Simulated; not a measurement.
Timings for C2H5FGe: r²SCAN and RPA@PBE0

C2H5FGe (SMILES C=[C](F)[GeH3]) has 9 atoms, and is taken here as neutral and with spin multiplicity 3, which need not be its ground state. A run at the RPA@PBE0/def2-TZVPP level (211 basis functions) needed 52 s, on 4 threads of an Arm Neoverse V1.

Neighbour distances include: Ge–C 1.95 Å, C–F 1.36 Å, C–C 1.32 Å, Ge–H 1.49 Å. Single point, run with an electronic-structure code. Settings: def2-SVP (99 functions); unrestricted; no search from other starts. r²SCAN-D4 took 3.6 s on 2 threads of an Arm Neoverse V1. Result: energy −2255.37047 hartree.

Another geometry was used too. Neighbour distances include: Ge–C 2.17 Å, C–F 1.50 Å, C–C 1.15 Å, Ge–H 1.37 to 1.49 Å. The geometry need not be a minimum. Single point, computed with an electronic-structure code. Settings: def2-TZVPP (211 functions); restricted open-shell. RPA@PBE0 (12 frozen orbitals) took 52 s on 4 threads of an Arm Neoverse V1. Result: energy −2254.32969 hartree, correlation energy −1.23348 hartree.

The RPA@PBE0/def2-TZVPP run was launched with:
    dft run in.yaml --threads 4 --pin off --events-out ev --progress --plain --max-ram 10444MiB

Times are wall-clock times, each measured once on a shared host, where other jobs can slow it. The program was a development build of December 2026, and later builds may differ in speed. Unless noted, its times include a search for a lower state from other starts. Results belong to these settings; their convergence is not shown here.
